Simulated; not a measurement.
# Si35H42: results and run times by method

Si35H42 has 77 atoms, and is taken here with a charge of +1 and with spin multiplicity 2. A run at the PBE0-D4/def2-TZVP level (1547 basis functions) took 50 s, on one NVIDIA H100 GPU and 11 threads of an AMD EPYC 7R13 (Zen 3). Every run below took under a minute.

Neighbour distances: Si–Si 2.35 to 2.38 Å, Si–H 1.50 Å. Single points, run with an electronic-structure code. Settings: def2-TZVP (1547 functions); unrestricted; no search from other starts; density fitting. Hardware for each run: one NVIDIA H100 GPU and 11 threads of an AMD EPYC 7R13 (Zen 3).

| Method | Energy (hartree) | Wall time | Notes |
| --- | --- | --- | --- |
| PBE-D4 | −10153.04022 | 23 s | started from an earlier run |
| revPBE-D4 | −10156.35451 | 23 s | started from an earlier run |
| PBE0-D4 | −10154.02082 | 50 s |  |

No ratio to PBE-D4 is drawn for PBE0-D4, since the runs differ in settings.

The PBE0-D4 run was launched with `dft run in.yaml --threads 11 --pin off --events-out ev --progress --plain --max-ram 174080MiB --backend cuda --devices 0, --max-vram 75GiB`.

Each time is the wall time of a single run on a shared host, where other jobs can slow it. The times of the program are those of a development build of December 2026. The results hold for the settings shown, and need not be converged.
